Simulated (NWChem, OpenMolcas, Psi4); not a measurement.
# C4H6O2 at 13 levels of theory: results, times and hardware

C4H6O2 has 12 atoms, and is taken here with a charge of +1 and with spin multiplicity 2. A run at the MP3/6-31G* level (96 basis functions) took 17 s in Psi4, on 1 thread of an Intel Xeon 6975P-C (Granite Rapids).

Neighbour distances: C–O 1.20 to 1.42 Å, C–C 1.33 to 1.48 Å, C–H 1.08 to 1.09 Å. Single points, run with Psi4 1.11. Settings: 6-31G* (96 functions); unrestricted.

| Method | Energy (hartree) | Correlation energy (hartree) | Wall time | Hardware | Notes |
| --- | --- | --- | --- | --- | --- |
| BLYP | −306.00767 | – | 2.8 min | 1 thread, Intel Xeon Platinum 8488C (Sapphire Rapids) | also forces |
| revPBE | −306.01534 | – | 2.1 min | 1 thread, Intel Xeon Platinum 8488C (Sapphire Rapids) | also forces |
| TPSS | −306.15148 | – | 5.2 min | 1 thread, Intel Xeon Platinum 8488C (Sapphire Rapids) | also forces |
| r²SCAN | −305.92406 | – | 2.9 min | 1 thread, Intel Xeon Platinum 8488C (Sapphire Rapids) |  |
| HF | −304.34020 | – | 25 s | 1 thread, Intel Xeon at 2.5 GHz (Skylake/Cascade Lake) | also forces |
| HSE06 | −305.76102 | – | 1.9 min | 1 thread, Intel Xeon 6975P-C (Granite Rapids) |  |
| M06-2X | −305.94251 | – | 2.4 min | 1 thread, Intel Xeon Platinum 8488C (Sapphire Rapids) | also forces |
| PBE0 | −305.73329 | – | 74 s | 1 thread, Intel Xeon Platinum 8488C (Sapphire Rapids) | also forces |
| B2PLYP | −305.76461 | – | 1.8 min | 1 thread, Intel Xeon Platinum 8259CL (Cascade Lake) | 6 frozen orbitals; density fitting for correlation |
| MP2 | −305.13185 | −0.79165 | 25 s | 1 thread, Intel Xeon at 2.5 GHz (Skylake/Cascade Lake) | 6 frozen orbitals |
| MP3 | −305.16512 | −0.82491 | 17 s | 1 thread, Intel Xeon 6975P-C (Granite Rapids) | 6 frozen orbitals |

With matching settings and hardware, TPSS took about 1.8 times as long as BLYP. No ratio to BLYP is drawn for the other higher levels, because of different hardware or settings or possibly different loads on the hosts.

The geometry is the same as above. Single points, computed with OpenMolcas 26.06. Settings: 6-31G* (96 functions); unrestricted. Each one ran with 1 thread of an Arm Neoverse V2.

| Method | Energy (hartree) |
| --- | --- |
| PBE | −305.73150 |
| TPSS | −306.14575 |
| HF | −304.34020 |
| PBE0 | −305.74170 |

The geometry is the same as above. Single points, run with NWChem 7.3.0. Settings: 6-31G* (96 functions); unrestricted.

| Method | Energy (hartree) | Correlation energy (hartree) | Hardware | Notes |
| --- | --- | --- | --- | --- |
| HF | −304.34020 | – | 1 thread, Intel Xeon 6975P-C (Granite Rapids) |  |
| B3LYP | −306.08452 | – | 1 thread, AMD EPYC 9R14 (Zen 4) |  |
| B2PLYP | −305.76465 | – | 1 thread, Intel Xeon Platinum 8375C (Ice Lake) | 6 frozen orbitals |
| MP2 | −305.13185 | −0.79165 | 1 thread, Intel Xeon 6975P-C (Granite Rapids) | 6 frozen orbitals |

No ratio to HF is drawn for B3LYP, B2PLYP or MP2, since the runs differ in hardware or settings.

The MP3 run was launched with `psi4 --qcschema c4h6o2.json -n 1 --memory 1600MB`.

Times are wall-clock times, each measured once on a host shared with other jobs, which makes it rough. The results hold for the settings shown, and need not be converged.
